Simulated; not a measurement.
# Zr2N2 at 6 levels of theory: results, times and hardware

Zr2N2 has 4 atoms, and is taken here as neutral and with spin multiplicity 1. A run at the CCSD(T)/def2-TZVPP level (174 basis functions) took 1.9 min, on 4 threads of an Arm Neoverse V1, building on an earlier run. Every run below took under five minutes.

Neighbour distances: Zr–Zr 2.52 Å, Zr–N 1.99 to 2.04 Å, N–N 1.25 Å. Single points, computed with an electronic-structure code. Settings: no search from other starts; core potential; started from an earlier run. Each run used 4 threads of an Arm Neoverse V1.

| Method | Basis | Energy (hartree) | Correlation energy (hartree) | HOMO–LUMO gap (eV) | Dipole (D) | Wall time | Notes |
| --- | --- | --- | --- | --- | --- | --- | --- |
| LDA | def2-TZVP (142 functions) | −202.48513 | – | 0.12 | – | 1.0 s |  |
| PBE-D4 | def2-TZVP (142 functions) | −203.46895 | – | 0.23 | 3.96 | 2.1 s | also forces |
| r²SCAN-D4 | def2-TZVP (142 functions) | −203.51658 | – | 0.52 | – | 3.6 s |  |
| HF | def2-TZVP (142 functions) | −201.78814 | – | 4.89 | – | 2.1 s |  |
| PBE0-D4 | def2-TZVP (142 functions) | −203.37731 | – | 1.69 | – | 2.8 s |  |
| CCSD(T) | def2-TZVPP (174 functions) | −203.00043 | −1.20761 | – | – | 1.9 min | 2 frozen orbitals |

No ratio to PBE-D4/def2-TZVP is drawn for r²SCAN-D4/def2-TZVP, PBE0-D4/def2-TZVP or CCSD(T)/def2-TZVPP, since the runs differ in settings. The T1 diagnostic reaches 0.089, so coupled cluster is less dependable here than usual.

The CCSD(T)/def2-TZVPP run was launched with `dft run in.yaml --threads 4 --pin off --events-out ev --progress --plain --max-ram 3916MiB`.

Each time is the wall time of a single run on a host shared with other jobs, which makes it rough. The program was a development build of December 2026, and later builds may differ in speed. The results hold for the settings shown, and need not be converged.
